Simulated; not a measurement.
# CHClFIO at 12 levels of theory: results, times and hardware

CHClFIO (SMILES OC(F)(Cl)I) has 6 atoms, and is taken here as neutral and with spin multiplicity 1. A run at the CCSD(T)/def2-TZVPP level (199 basis functions) took 93 s, on 4 threads of an Arm Neoverse V2.

Neighbour distances include: C–I 2.15 Å, C–Cl 1.79 Å, C–F 1.35 Å, C–O 1.34 Å. Single points, computed with an electronic-structure code. Settings: core potential. Hardware for each run: 4 threads of an Arm Neoverse V2.

| Method | Basis | Energy (hartree) | Correlation energy (hartree) | HOMO–LUMO gap (eV) | Dipole (D) | Wall time | Notes |
| --- | --- | --- | --- | --- | --- | --- | --- |
| LDA | def2-TZVPP (199 functions) | −968.38241 | – | 3.86 | – | 0.80 s |  |
| BLYP-D4 | def2-TZVPP (199 functions) | −971.70658 | – | 3.82 | – | 1.3 s |  |
| B97M-V | def2-TZVPP (199 functions) | −971.58571 | – | 4.46 | – | 4.8 s |  |
| r²SCAN-D4 | def2-TZVPP (199 functions) | −971.77205 | – | 4.33 | 1.44 | 3.1 s | also forces |
| HF | def2-TZVPD (231 functions) | −968.99367 | – | – | 1.27 | 11 s | also forces |
| HSE06-D4 | def2-TZVPP (199 functions) | −971.41259 | – | 5.23 | – | 2.2 s |  |
| PBE0-D4 | def2-TZVPP (199 functions) | −971.43101 | – | 6.00 | – | 1.9 s |  |
| r²SCAN0-D4 | def2-TZVPP (199 functions) | −971.70945 | – | 6.26 | – | 3.5 s |  |
| PBE-QIDH | def2-TZVPP (199 functions) | −971.15888 | – | – | – | 3.6 s | 12 frozen orbitals |
| MP2 | def2-QZVPP (353 functions) | −970.60195 | −1.58508 | – | – | 9.5 s | 12 frozen orbitals |
| RPA@PBE | def2-TZVPP (199 functions) | −970.82920 | −1.89892 | – | – | 3.2 s | 12 frozen orbitals |
| CCSD(T) | def2-TZVPP (199 functions) | −970.36333 | −1.36988 | – | – | 93 s | 12 frozen orbitals |

On like hardware and at like settings, PBE-QIDH/def2-TZVPP took about 2.7 times as long as BLYP-D4/def2-TZVPP, RPA@PBE/def2-TZVPP about 2.4 times and CCSD(T)/def2-TZVPP about 72 times. No ratio to BLYP-D4/def2-TZVPP is drawn for r²SCAN-D4/def2-TZVPP or MP2/def2-QZVPP, since the runs differ in settings.

The CCSD(T)/def2-TZVPP run was launched with `dft run in.yaml --threads 4 --pin off --events-out ev --progress --plain --max-ram 10444MiB`.

Each time is the wall time of a single run on a shared host, where other jobs can slow it. The times of the program are those of a development build of December 2026. Unless noted, its times include a search for a lower state from other starts. The results hold for the settings shown, and need not be converged.
